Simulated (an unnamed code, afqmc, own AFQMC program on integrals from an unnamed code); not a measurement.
# How long does CCSD(T) take for CH8ClHfNOSi?

CH8ClHfNOSi has 14 atoms, and is taken here as neutral and with spin multiplicity 1. A run at the CCSD(T)/def2-TZVPP level (345 basis functions) finished in 13 s in the unnamed code, on one NVIDIA H100 GPU and 1 thread of an AMD EPYC 7R13 (Zen 3).

Neighbour distances include: Hf–Cl 2.38 Å, Hf–O 1.94 Å, Hf–N 2.02 Å, Hf–C 2.21 Å. Single points, computed with the unnamed code. Settings: core potential. Each run used one NVIDIA H100 GPU and 1 thread of an AMD EPYC 7R13 (Zen 3).

| Method | Basis | Energy (hartree) | Correlation energy (hartree) | Wall time | Notes |
| --- | --- | --- | --- | --- | --- |
| PBE | def2-TZVP (255 functions) | −970.41055 | – | 2.4 s | unrestricted |
| r²SCAN | def2-TZVP (255 functions) | −970.81938 | – | 3.2 s | unrestricted |
| HF | def2-SVP (150 functions) | −967.62067 | – | 1.5 s | unrestricted |
| B3LYP | def2-TZVP (255 functions) | −971.00910 | – | 2.5 s | unrestricted |
| PBE0 | def2-TZVP (255 functions) | −970.45602 | – | 2.4 s | unrestricted |
| ωB97M-V | def2-TZVP (255 functions) | −970.74407 | – | 5.5 s | unrestricted |
| B2PLYP | def2-TZVP (255 functions) | −970.38742 | – | 3.1 s | 17 frozen orbitals; unrestricted |
| MP2 | def2-QZVPP (632 functions) | −969.28581 | −1.14587 | 5.5 s | 17 frozen orbitals |
| CCSD(T) | def2-TZVPP (345 functions) | −969.27375 | −1.16509 | 13 s | 17 frozen orbitals |

No ratio to PBE/def2-TZVP is drawn for the higher levels, because of different settings or searches for a lower state.

The geometry is the same as above. Single point, run with afqmc (an in-house AFQMC program). Settings: def2-SVP (150 functions); 38 correlated electrons; integrals made beforehand. AFQMC/CISD (phaseless, with the CISD trial state; statistical error 0.62 millihartree) result: energy −968.54468 hartree.

The CCSD(T)/def2-TZVPP run was launched with `dft run in.yaml --threads 1 --pin off --events-out ev --progress --plain --max-ram 15360MiB --backend cuda --devices 0, --max-vram 18GiB`.

Each time is the wall time of a single run on a host shared with other jobs, which makes it rough. Other jobs may have used the GPU too. The times of the unnamed code are those of a development build of December 2026. Unless noted, its times include a search for a lower state from other starts. Results belong to these settings; their convergence is not shown here.
